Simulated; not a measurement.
# The cost of calculations on C5H5NO2

C5H5NO2 (SMILES N#CC1=COCCO1) has 13 atoms, and is taken here as neutral and with spin multiplicity 1. A run at the r²SCAN-D4/def2-SVP level (137 basis functions) needed 2.0 s, on 4 threads of an Arm Neoverse V1. Every run below took under ten seconds.

Neighbour distances: C–O 1.35 to 1.41 Å, C–N 1.15 Å, C–C 1.35 to 1.53 Å, C–H 1.08 to 1.10 Å. Single points, run with an electronic-structure code. Hardware for each run: 4 threads of an Arm Neoverse V1.
- r²SCAN-D4 (def2-SVP, 137 functions; no search from other starts): 2.0 s; energy −398.16165 hartree
- HF (STO-3G, 45 functions): 0.20 s; energy −391.32274 hartree

No ratio is drawn from the two times, since the runs differ in settings.

The r²SCAN-D4/def2-SVP run was launched with `dft run input.yaml --threads 4 --pin off --max-ram 7830MiB --events-out events.jsonl --progress --plain --runs-dir runs`.

Each time is the wall time of a single run on a shared host, where other jobs can slow it. The program was a development build of December 2026, and later builds may differ in speed. Unless noted, its times include a search for a lower state from other starts. The results hold for the settings shown, and need not be converged.
